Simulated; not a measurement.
How long does CCSD(T) take for C2H8AlNO?

C2H8AlNO has 13 atoms, and is taken here as neutral and with spin multiplicity 1. A run at the CCSD(T)/def2-TZVPP level (278 basis functions) took 63 s, on 8 threads of a virtual AMD Turin. Every run below took under five minutes.

Neighbour distances include: Al–O 1.70 Å, Al–N 1.77 Å, Al–C 1.94 Å, C–N 1.45 Å. The geometry need not be a minimum. Single points, computed with an electronic-structure code. Each run used 8 threads of a virtual AMD Turin.

Method     Basis                       Energy (hartree)  Correlation energy (hartree)  HOMO–LUMO gap (eV)  Wall time  Notes
LDA        def2-TZVPP (278 functions)  −450.81441        –                             –                   1.3 s
PBE-D4     def2-TZVPP (278 functions)  −453.23324        –                             –                   1.5 s
B97M-V     def2-TZVPP (278 functions)  −453.53881        –                             –                   4.1 s
r²SCAN-D4  def2-TZVPP (278 functions)  −453.48571        –                             –                   2.2 s
HF         STO-3G (37 functions)       −446.15339        –                             –                   0.25 s
B3LYP-D4   def2-TZVPP (278 functions)  −453.67540        –                             –                   2.0 s
PBE0-D4    def2-TZVPP (278 functions)  −453.27439        –                             6.79                2.1 s
ωB97M-V    def2-TZVPP (278 functions)  −453.51867        –                             –                   4.4 s
B2PLYP     def2-TZVPP (278 functions)  −453.34556        –                             –                   3.6 s      9 frozen orbitals
MP2        def2-QZVPP (538 functions)  −452.79181        −0.95357                      –                   12 s       9 frozen orbitals
RPA@PBE    def2-TZVPP (278 functions)  −453.21981        −1.45195                      –                   6.5 s      9 frozen orbitals
CCSD(T)    def2-TZVPP (278 functions)  −452.78381        −0.96357                      –                   63 s       9 frozen orbitals

On like hardware and at like settings, B2PLYP/def2-TZVPP took about 2.4 times as long as PBE-D4/def2-TZVPP, RPA@PBE/def2-TZVPP about 4.3 times and CCSD(T)/def2-TZVPP about 41 times. No ratio to PBE-D4/def2-TZVPP is drawn for MP2/def2-QZVPP, since the runs differ in settings.

The CCSD(T)/def2-TZVPP run was launched with:
    dft run in.yaml --threads 8 --pin off --events-out ev --progress --plain --max-ram 19148MiB

Each time is the wall time of a single run on a host shared with other jobs, which makes it rough. The times of the program are those of a development build of December 2026. Unless noted, its times include a search for a lower state from other starts. The results hold for the settings shown, and need not be converged.
